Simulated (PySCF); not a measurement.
# What BP86 and PBE0 cost for C4H5F3NO

C4H5F3NO (SMILES CC#[N+]COC(F)(F)F) has 14 atoms, and is taken here with a charge of +1 and with spin multiplicity 1. An NMR calculation at the PBE0/pcSseg-1 level (178 basis functions) needed 23 s in PySCF, on 1 thread of an Arm Neoverse V2. Every run below took under a minute.

Neighbour distances include: C–F 1.31 to 1.33 Å, C–O 1.35 to 1.42 Å, C–N 1.15 to 1.39 Å, C–C 1.39 Å. NMR calculations, run with PySCF 2.14.0 (with in-house routines). Settings: density fitting. Each one ran with 1 thread of an Arm Neoverse V2.

| Method | Basis | Mean C shielding (ppm) | Mean H shielding (ppm) | HOMO–LUMO gap (eV) | Wall time | Notes |
| --- | --- | --- | --- | --- | --- | --- |
| BP86 | 6-311G** (192 functions) | 104.9 | 27.55 | 4.41 | 26 s |  |
| PBE0 | pcSseg-1 (178 functions) | 105.1 | 27.08 | 7.32 | 23 s | also field gradients and fields on a grid |

No ratio is drawn from the two times, since the runs differ in settings.

Times are wall-clock times, each measured once on a shared host, where other jobs can slow it. The results hold for the settings shown, and need not be converged.
